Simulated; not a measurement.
# What r²SCAN and revPBE0 cost for C2H6GeO

C2H6GeO (SMILES C[C](=O)[GeH3]) has 10 atoms, and is taken here as neutral and with spin multiplicity 3, which need not be its ground state. A run at the revPBE0-D3(BJ)/aug-cc-pVTZ level (335 basis functions) took 9.5 s, on 4 threads of an Arm Neoverse V2. Every run below took under ten seconds.

Neighbour distances include: Ge–C 2.01 Å, C–O 1.20 Å, C–C 1.50 Å, Ge–H 1.49 to 1.50 Å. Single point, computed with an electronic-structure code. Settings: def2-SVP (104 functions); unrestricted; no search from other starts. r²SCAN-D4 took 2.5 s on 2 threads of an Intel Xeon at 2.7 GHz. Result: energy −2231.44816 hartree.

Another geometry was used too. Neighbour distances include: Ge–C 2.12 Å, C–O 1.26 Å, C–C 1.58 Å, Ge–H 1.61 to 1.62 Å. The geometry need not be a minimum. Single point with forces, computed with an electronic-structure code. Settings: aug-cc-pVTZ (335 functions); unrestricted; density fitting. revPBE0-D3(BJ) took 9.5 s on 4 threads of an Arm Neoverse V2. Result: energy −2231.80212 hartree, dipole 2.02 D.

The revPBE0-D3(BJ)/aug-cc-pVTZ run was launched with `dft run in.yaml --threads 4 --pin off --events-out ev --progress --plain --max-ram 10444MiB`.

Each time is the wall time of a single run on a shared host, where other jobs can slow it. The program was a development build of December 2026, and later builds may differ in speed. Unless noted, its times include a search for a lower state from other starts. The results hold for the settings shown, and need not be converged.
